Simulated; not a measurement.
# How long does CCSD(T) take for Ge2SiH8S?

Ge2SiH8S (SMILES [SiH3][GeH]([SH])[GeH3]) has 12 atoms, and is taken here as neutral and with spin multiplicity 1. A run at the CCSD(T)/def2-SVP level (140 basis functions) took 32 s, on 2 threads of an Intel Xeon Platinum 8259CL (Cascade Lake). Every run below took under a minute.

Neighbour distances include: Ge–Ge 2.46 Å, Ge–S 2.28 Å, Ge–Si 2.41 Å, Ge–H 1.54 to 1.55 Å. Single points, computed with an electronic-structure code. Each one ran with 2 threads of an Intel Xeon Platinum 8259CL (Cascade Lake).
- MP2 (def2-TZVPP, 292 functions; 28 frozen orbitals): 15 s; energy −4842.74108 hartree, correlation energy −0.83022 hartree
- CCSD(T) (def2-SVP, 140 functions; 28 frozen orbitals): 32 s; energy −4841.91597 hartree, correlation energy −0.77765 hartree

No ratio is drawn from the two times, since the runs differ in settings.

Another geometry was used too. Neighbour distances include: Ge–Ge 2.43 Å, Ge–S 2.24 Å, Ge–Si 2.38 Å, Ge–H 1.50 to 1.53 Å. Single point, computed with an electronic-structure code. Settings: def2-SVP (140 functions); no search from other starts. r²SCAN-D4 took 3.6 s on 2 threads of an Intel Xeon Platinum 8259CL (Cascade Lake). Result: energy −4845.72141 hartree, HOMO–LUMO gap 4.86 eV.

The CCSD(T)/def2-SVP run was launched with `dft run input.yaml --threads 2 --pin off --max-ram 5220MiB --events-out events.jsonl --progress --plain --runs-dir runs`.

Each time is the wall time of a single run on a host shared with other jobs, which makes it rough. The program was a development build of December 2026, and later builds may differ in speed. Unless noted, its times include a search for a lower state from other starts. Results belong to these settings; their convergence is not shown here.
